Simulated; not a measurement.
# What r²SCAN and CCSD(T) cost for C2HGeO

C2HGeO (SMILES O=[C+][CH]=[Ge]) has 5 atoms, and is taken here with a charge of +1 and with spin multiplicity 1. A run at the CCSD(T)/def2-TZVPP level (155 basis functions) finished in 53 s, on 1 thread of an Arm Neoverse V2. Every run below took under a minute.

Neighbour distances: Ge–C 1.87 Å, C–O 1.14 Å, C–C 1.35 Å, C–H 1.10 Å. Single points, computed with an electronic-structure code. Each run used 1 thread of an Arm Neoverse V2.
- PBE0 (def2-TZVPD, 177 functions; also forces): 6.3 s; energy −2228.33982 hartree, HOMO–LUMO gap 4.48 eV
- CCSD(T) (def2-TZVPP, 155 functions; 12 frozen orbitals): 53 s; energy −2227.07495 hartree, correlation energy −0.76259 hartree

No ratio is drawn from the two times, since the runs differ in settings.

Another geometry was used too. Neighbour distances: Ge–C 1.91 Å, C–O 1.13 Å, C–C 1.33 Å, C–H 1.10 Å. Single point, run with an electronic-structure code. Settings: def2-SVP (79 functions); no search from other starts. r²SCAN-D4 took 1.7 s on 1 thread of an Arm Neoverse V2. Result: energy −2228.24741 hartree.

The CCSD(T)/def2-TZVPP run was launched with `dft run input.yaml --threads 1 --pin off --max-ram 2610MiB --events-out events.jsonl --progress --plain --runs-dir runs`.

Times are wall-clock times, each measured once on a shared host, where other jobs can slow it. The times of the program are those of a development build of December 2026. Unless noted, its times include a search for a lower state from other starts. The results hold for the settings shown, and need not be converged.
